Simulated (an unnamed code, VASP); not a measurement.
How long does r²SCAN take for Sr3Tl4?

The system is a slab of composition Sr3Tl4. A relaxation of the atoms at the r²SCAN level (7 atoms, 9×9×1 k mesh) finished in 6.1 min in the unnamed code, on 1 thread of an Intel Xeon Platinum 8259CL (Cascade Lake).

Cell: 7 atoms, edges of 4.032, 4.032 and 32.096 Å, angles of 90°. Single point with forces and stress, computed with VASP 6.6.1. Settings: plane waves to 400 eV with PAW (Sr_sv, Tl_d); a 15×15×1 k mesh; no spin polarisation; PBE. Result: no gap, largest force 0.082 eV/Å.

Another structure of this composition, at the start: 7 atoms, edges of 4.067, 4.067 and 27.202 Å, angles of 90°. Relaxation of the atoms, computed with the unnamed code. Further output: fields on a grid. Settings: plane waves to 500 eV with PAW; a 9×9×1 k mesh; no spin polarisation. r²SCAN took 6.1 min on 1 thread of an Intel Xeon Platinum 8259CL (Cascade Lake). Result: no gap.

The r²SCAN run was launched with:
    dft run input.yaml --threads 1 --pin off --max-ram 3072MiB --backend cpu --events-out ev --progress --plain --runs-dir out

Each time is the wall time of a single run on a host shared with other jobs, which makes it rough. The times of the unnamed code are those of a development build of December 2026. Results belong to these settings; their convergence is not shown here.
